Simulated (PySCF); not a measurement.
# What OPBE and PBE0 cost for C3H7AlN2O

C3H7AlN2O (SMILES NC(=O)CC#[N+][AlH3-]) has 14 atoms, and is taken here as neutral and with spin multiplicity 1. An NMR calculation at the PBE0/pcSseg-1 level (161 basis functions) needed 18 s in PySCF, on 1 thread of an Arm Neoverse V2. Every run below took under a minute.

Neighbour distances include: Al–N 2.00 Å, C–O 1.20 Å, C–N 1.15 to 1.34 Å, C–C 1.41 to 1.57 Å. NMR calculations with field gradients, run with PySCF 2.14.0 (with in-house routines). Settings: density fitting. Each one ran with 1 thread of an Arm Neoverse V2.
- OPBE (aug-cc-pVDZ, 228 functions): 46 s; mean C shielding 99.4 ppm, mean H shielding 26.97 ppm, HOMO–LUMO gap 3.89 eV
- PBE0 (pcSseg-1, 161 functions): 18 s; mean C shielding 80.0 ppm, mean H shielding 27.14 ppm, HOMO–LUMO gap 6.02 eV

No cost ratio is given, since the runs differ in settings.

Each time is the wall time of a single run on a shared host, where other jobs can slow it. The results hold for the settings shown, and need not be converged.
